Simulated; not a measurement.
Ag2F at 8 levels of theory: results, times and hardware

Ag2F has 3 atoms, and is taken here as neutral and with spin multiplicity 4, which need not be its ground state. A run at the CCSD(T)/def2-TZVP level (111 basis functions) took 19 s, on 4 threads of an Arm Neoverse V1, building on an earlier run. Every run below took under a minute.

Neighbour distances: Ag–F 2.15 Å. Single points, computed with an electronic-structure code. Settings: def2-TZVP (111 functions); unrestricted; no search from other starts; core potential; started from an earlier run. Each run used 4 threads of an Arm Neoverse V1.

Method        Energy (hartree)  Correlation energy (hartree)  Wall time  Notes
LDA           −392.60309        –                             0.80 s
PBE-D4        −393.69760        –                             1.5 s
r²SCAN-D4     −393.82103        –                             3.5 s
B3LYP-D4      −393.86369        –                             1.9 s
CAM-B3LYP-D4  −393.65059        –                             4.8 s
r²SCAN0-D4    −393.70804        –                             3.7 s
RPA@PBE       −393.16728        −1.65472                      2.6 s      1 frozen orbital
CCSD(T)       −392.74966        −1.16610                      19 s       1 frozen orbital

No ratio to PBE-D4 is drawn for the higher levels, because of different settings or a start from an earlier run. The T1 diagnostic reaches 0.050, so coupled cluster is less dependable here than usual.

The CCSD(T) run was launched with:
    dft run in.yaml --threads 4 --pin off --events-out ev --progress --plain --max-ram 3916MiB

Times are wall-clock times, each measured once on a host shared with other jobs, which makes it rough. The program was a development build of December 2026, and later builds may differ in speed. Results belong to these settings; their convergence is not shown here.
